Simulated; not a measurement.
# The cost of calculations on LiBSiH2SO

LiBSiH2SO has 7 atoms, and is taken here as neutral and with spin multiplicity 1. A run at the CCSD(T)/def2-TZVPP level (193 basis functions) finished in 19 s, on 2 threads of an AMD EPYC 9R45 (Zen 5). Every run below took under a minute.

Neighbour distances include: Si–S 2.67 Å, S–O 1.49 Å, B–S 1.75 Å, B–Si 1.94 Å. Single points, computed with an electronic-structure code. Settings: def2-TZVPP (193 functions). Each run used 2 threads of an AMD EPYC 9R45 (Zen 5).
- PBE-D4: 0.95 s; energy −796.05562 hartree
- r²SCAN-D4: 1.6 s; energy −796.39008 hartree
- B3LYP-D4: 1.2 s; energy −796.55018 hartree
- PBE0-D4: 1.3 s; energy −796.10481 hartree, HOMO–LUMO gap 3.90 eV
- ωB97M-V: 3.5 s; energy −796.40376 hartree
- CCSD(T) (12 frozen orbitals): 19 s; energy −795.35279 hartree, correlation energy −0.76190 hartree

On like hardware and at like settings, ωB97M-V took about 2.2 times as long as r²SCAN-D4, and CCSD(T) about 12 times.

The CCSD(T) run was launched with `dft run in.yaml --threads 2 --pin off --events-out ev --progress --plain --max-ram 4352MiB`.

Each time is the wall time of a single run on a shared host, where other jobs can slow it. The times of the program are those of a development build of December 2026. Unless noted, its times include a search for a lower state from other starts. The results hold for the settings shown, and need not be converged.
